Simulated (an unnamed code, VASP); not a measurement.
# NiF: results and run times by method

The system is a crystal of composition NiF. A relaxation of cell and atoms at the r²SCAN+U level (2 atoms, 16×16×16 k mesh) took 6.5 min in VASP, with 4 MPI ranks on an Intel Xeon Platinum 8375C (Ice Lake).

Starting cell: 2 atoms, space group Fm-3m, edges of 3.248 Å, angles of 60°, 12.12 Å³ per atom. Relaxation of cell and atoms, run with VASP 6.6.1. Further output: populations. Settings: plane waves to 660 eV with PAW (F, Ni); a 16×16×16 k mesh; spin-polarised. r²SCAN+U (U = 6.2 eV on Ni) took 6.5 min with 4 MPI ranks on an Intel Xeon Platinum 8375C (Ice Lake). Result: relaxed volume 11.71 Å³/atom, no gap, net moment 1.50 μB.

The time of r²SCAN+U includes a first relaxation with PBE, which took 72 s.

Starting cell: 2 atoms, space group Fm-3m, edges of 2.927 Å, angles of 60°, 8.86 Å³ per atom. Relaxation of cell and atoms, run with the unnamed code. Further output: populations. Settings: plane waves to 420 eV with PAW; an 8×8×8 k mesh; spin-polarised; PBE+U (U = 6.2 eV on Ni). Result: relaxed volume 12.21 Å³/atom, no gap, net moment 1.33 μB.

Each step of the r²SCAN+U run was launched with `mpirun -np 4 vasp_std > vasp.out`.

Times are wall-clock times, each measured once on a host shared with other jobs, which makes it rough. Some runs may not have reached the lowest state. Results belong to these settings; their convergence is not shown here.
